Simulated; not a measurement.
# What PBE and CCSDT(Q) cost for CHSi2

CHSi2 has 4 atoms, and is taken here as neutral and with spin multiplicity 4, which need not be its ground state. A run at the CCSDT(Q)/cc-pVDZ level (55 basis functions) took 62 s, on 1 thread of an Arm Neoverse V2.

Neighbour distances: Si–Si 2.24 Å, Si–C 1.68 Å, C–H 1.07 Å. Single points, computed with an electronic-structure code. Settings: cc-pVDZ (55 functions); unrestricted. Hardware for each run: 1 thread of an Arm Neoverse V2.

| Method | Energy (hartree) | Correlation energy (hartree) | Dipole (D) | Wall time | Notes |
| --- | --- | --- | --- | --- | --- |
| BLYP | −617.45661 | – | – | 4.8 s |  |
| PBE | −617.12657 | – | – | 6.5 s |  |
| r²SCAN | −617.39681 | – | 1.42 | 17 s | also forces |
| HF | −616.13052 | – | – | 1.4 s |  |
| B3LYP | −617.50364 | – | – | 5.5 s |  |
| r²SCANh | −617.39099 | – | – | 11 s |  |
| ωB97M-V | −617.40950 | – | 1.13 | 12 s | also forces |
| B2PLYP | −617.17102 | – | – | 2.5 s | 11 frozen orbitals |
| RPA@PBE | −616.55981 | −0.46409 | – | 7.5 s | 11 frozen orbitals |
| CCSD(T) | −616.42204 | −0.29152 | – | 12 s | 11 frozen orbitals; also forces |
| CCSDT(Q) | −616.42629 | −0.29577 | – | 62 s | 11 frozen orbitals |

No ratio to PBE is drawn for the higher levels, because of different settings or searches for a lower state. ⟨S²⟩ of the unrestricted determinant reaches 4.04, against 3.75 for a pure spin state. CCSDT(Q) lies 4.25 millihartree below CCSD(T). The T1 diagnostic reaches 0.051, so coupled cluster is less dependable here than usual.

The CCSDT(Q) run was launched with `dft run in.yaml --threads 1 --pin off --events-out ev --progress --plain --max-ram 2393MiB`.

Each time is the wall time of a single run on a host shared with other jobs, which makes it rough. The program was a development build of December 2026, and later builds may differ in speed. Unless noted, its times include a search for a lower state from other starts. Results belong to these settings; their convergence is not shown here.
